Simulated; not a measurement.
# How long does CCSD(T) take for C4H7Ga?

C4H7Ga has 12 atoms, and is taken here as neutral and with spin multiplicity 1. A run at the CCSD(T)/def2-SVP level (123 basis functions) took 20 s, on 2 threads of an Intel Xeon at 2.7 GHz.

Neighbour distances: Ga–C 2.05 Å, C–C 1.55 to 1.57 Å, C–H 1.10 to 1.11 Å. Single points, run with an electronic-structure code. Hardware for each run: 2 threads of an Intel Xeon at 2.7 GHz.

| Method | Basis | Energy (hartree) | Correlation energy (hartree) | Wall time | Notes |
| --- | --- | --- | --- | --- | --- |
| MP2 | def2-TZVPP (270 functions) | −2079.67602 | −0.88444 | 14 s | 13 frozen orbitals |
| CCSD(T) | def2-SVP (123 functions) | −2079.20113 | −0.82450 | 20 s | 13 frozen orbitals |

No ratio is drawn from the two times, since the runs differ in settings.

Another geometry was used too. Neighbour distances: Ga–C 2.16 Å, C–C 1.53 to 1.56 Å, C–H 1.09 to 1.10 Å. Single point, computed with an electronic-structure code. Settings: def2-SVP (123 functions); no search from other starts. r²SCAN-D4 took 2.4 s on 2 threads of an Intel Xeon at 2.7 GHz. Result: energy −2080.96080 hartree.

The CCSD(T)/def2-SVP run was launched with `dft run input.yaml --threads 2 --pin off --max-ram 4350MiB --events-out events.jsonl --progress --plain --runs-dir runs`.

Times are wall-clock times, each measured once on a shared host, where other jobs can slow it. The program was a development build of December 2026, and later builds may differ in speed. Unless noted, its times include a search for a lower state from other starts. Results belong to these settings; their convergence is not shown here.
